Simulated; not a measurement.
# What HF and r²SCAN cost for CH4Na2Si

CH4Na2Si (SMILES C[Si+]([Na])[NaH-]) has 8 atoms, and is taken here as neutral and with spin multiplicity 1. A run at the r²SCAN-D4/def2-SVP level (82 basis functions) finished in 12 s, on 2 threads of an Intel Xeon at 2.5 GHz (Skylake/Cascade Lake). Every run below took under a minute.

Neighbour distances: Na–Si 2.86 to 2.92 Å, Si–C 1.93 Å, Na–H 1.62 Å, C–H 1.09 Å. Single points, computed with an electronic-structure code. Hardware for each run: 2 threads of an Intel Xeon at 2.5 GHz (Skylake/Cascade Lake).

| Method | Basis | Energy (hartree) | Wall time | Notes |
| --- | --- | --- | --- | --- |
| r²SCAN-D4 | def2-SVP (82 functions) | −654.10740 | 12 s | no search from other starts |
| HF | STO-3G (36 functions) | −644.78703 | 1.8 s |  |

No ratio is drawn from the two times, since the runs differ in settings.

The r²SCAN-D4/def2-SVP run was launched with `dft run input.yaml --threads 2 --pin off --max-ram 4350MiB --events-out events.jsonl --progress --plain --runs-dir runs`.

Times are wall-clock times, each measured once on a shared host, where other jobs can slow it. The times of the program are those of a development build of December 2026. Unless noted, its times include a search for a lower state from other starts. The results hold for the settings shown, and need not be converged.
